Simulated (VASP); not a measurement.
# Timings for GaAl5As6: PBEsol, HSE06 and more

The system is an interface cell of composition GaAl5As6. A run at the HSE06 level (12 atoms, 4×4×1 k mesh) finished in 9.2 min in VASP, with 1 MPI rank on an Intel Xeon. Every run below took under ten minutes.

Cell: 12 atoms, edges of 3.989, 3.989 and 19.767 Å, angles of 90°, 90° and 120°. Single points with forces and stress, computed with VASP 6.6.1. Settings: no spin polarisation.

| Method | Basis | k mesh | Gap (eV) | Largest force (eV/Å) | Wall time | Hardware | Notes |
| --- | --- | --- | --- | --- | --- | --- | --- |
| PBEsol | PAW (Al, As, Ga_d), 400 eV | 6×6×1 | 1.20 | 0.014 | 83 s | 1 MPI rank, Intel Xeon Platinum 8481C (Sapphire Rapids) | also fields on a grid |
| r²SCAN | PAW (Al, As, Ga_d), 440 eV | 4×4×1 | 1.70 | 0.072 | 3.6 min | 1 MPI rank, Intel Xeon (Emerald Rapids) |  |
| HSE06 | PAW (Al, As, Ga_d), 400 eV | 4×4×1 | 2.08 | 0.065 | 9.2 min | 1 MPI rank, Intel Xeon | PRECFOCK = Fast |

No ratio to PBEsol is drawn for r²SCAN or HSE06, since the runs differ in hardware and settings. The times of r²SCAN and HSE06 include a first step with PBE, which took 55 s and 44 s.

Each step of the HSE06 run was launched with `mpirun -np 1 vasp_std > vasp.out`.

Each time is the wall time of a single run on a shared host, where other jobs can slow it. Gaps lie between the cell's highest filled and lowest empty level on the k mesh. The results hold for the settings shown, and need not be converged.
